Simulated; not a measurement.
What HF and r²SCAN cost for C2H2BZn

C2H2BZn has 6 atoms, and is taken here with a charge of −1 and with spin multiplicity 1. A run at the r²SCAN-D4/def2-SVPD level (110 basis functions) needed 1.8 s, on 2 threads of an Intel Xeon at 2.7 GHz. Every run below took under ten seconds.

Neighbour distances: C–C 1.33 Å, B–C 1.55 Å, C–H 1.13 Å. No bond of normal length joins C2H2B and Zn, which come within 2.64 Å. Single points, run with an electronic-structure code. Each run used 2 threads of an Intel Xeon at 2.7 GHz.

Method     Basis                      Energy (hartree)  Wall time  Notes
r²SCAN-D4  def2-SVPD (110 functions)  −1881.12317       1.8 s      no search from other starts
HF         STO-3G (35 functions)      −1857.15982       2.0 s

No cost ratio is given, since the runs differ in settings.

The r²SCAN-D4/def2-SVPD run was launched with:
    dft run input.yaml --threads 2 --pin off --max-ram 4350MiB --events-out events.jsonl --progress --plain --runs-dir runs

Times are wall-clock times, each measured once on a host shared with other jobs, which makes it rough. The times of the program are those of a development build of December 2026. Unless noted, its times include a search for a lower state from other starts. The results hold for the settings shown, and need not be converged.
